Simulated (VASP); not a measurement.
# What PBE and PBE0 cost for BaPt6Sb2

The system is a crystal of composition BaPt6Sb2. A run at the PBE0 level (9 atoms, 2×2×2 k mesh) needed 16 min in VASP, with 1 MPI rank on an AMD EPYC 7R13 (Zen 3).

Cell: 9 atoms, space group P-31m, edges of 5.966, 5.966 and 6.479 Å, angles of 90°, 90° and 60°, 22.19 Å³ per atom. Single points with forces and stress, run with VASP 6.6.1. Settings: no spin polarisation.
- PBE (plane waves to 500 eV with PAW (Ba_sv, Pt, Sb); 5×5×4 mesh): 11 min with 1 MPI rank on an Intel Xeon Platinum 8259CL (Cascade Lake); no gap, pressure 63.9 GPa, largest force 11.218 eV/Å
- PBE0 (plane waves to 400 eV with PAW (Ba_sv, Pt, Sb); 2×2×2 mesh; PRECFOCK = Fast): 16 min with 1 MPI rank on an AMD EPYC 7R13 (Zen 3); no gap, pressure 59.6 GPa, largest force 10.300 eV/Å

No cost ratio is given, since the runs differ in hardware and settings. The forces show that the atoms are well away from equilibrium. The time of PBE0 includes a first step with PBE, which took 38 s.

Each step of the PBE0 run was launched with `mpirun -np 1 vasp_std > vasp.out`.

Each time is the wall time of a single run on a shared host, where other jobs can slow it. The 2×2×2 mesh is coarse, and a denser one would cost more. The results hold for the settings shown, and need not be converged.
